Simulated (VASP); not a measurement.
# What PBE and r²SCAN cost for RuBr2

The system is a crystal of composition RuBr2. A relaxation of cell and atoms at the r²SCAN level (6 atoms, 8×8×8 k mesh) needed 76 min in VASP, with 1 MPI rank on an AMD EPYC (Zen 5).

Starting cell: 6 atoms, space group Fd-3m, edges of 5.908 Å, angles of 60°, 24.30 Å³ per atom. Relaxations of cell and atoms, computed with VASP 6.6.1. Further output: populations. Settings: an 8×8×8 k mesh; spin-polarised.

| Method | Basis | Relaxed volume (Å³/atom) | Gap (eV) | Net moment (μB) | Wall time | Hardware |
| --- | --- | --- | --- | --- | --- | --- |
| PBE | PAW (Br, Ru_pv), 500 eV | 26.39 | none | 5.05 | 18 min | 1 MPI rank, Intel Xeon |
| r²SCAN | PAW (Br, Ru_pv), 600 eV | 26.88 | none | 4.52 | 76 min | 1 MPI rank, AMD EPYC (Zen 5) |

No ratio is drawn from the two times, since the runs differ in hardware and settings. The time of r²SCAN includes a first step with PBE, which took 4.4 min.

Each step of the r²SCAN run was launched with `mpirun -np 1 vasp_std > vasp.out`.

Times are wall-clock times, each measured once on a shared host, where other jobs can slow it. Results belong to these settings; their convergence is not shown here.
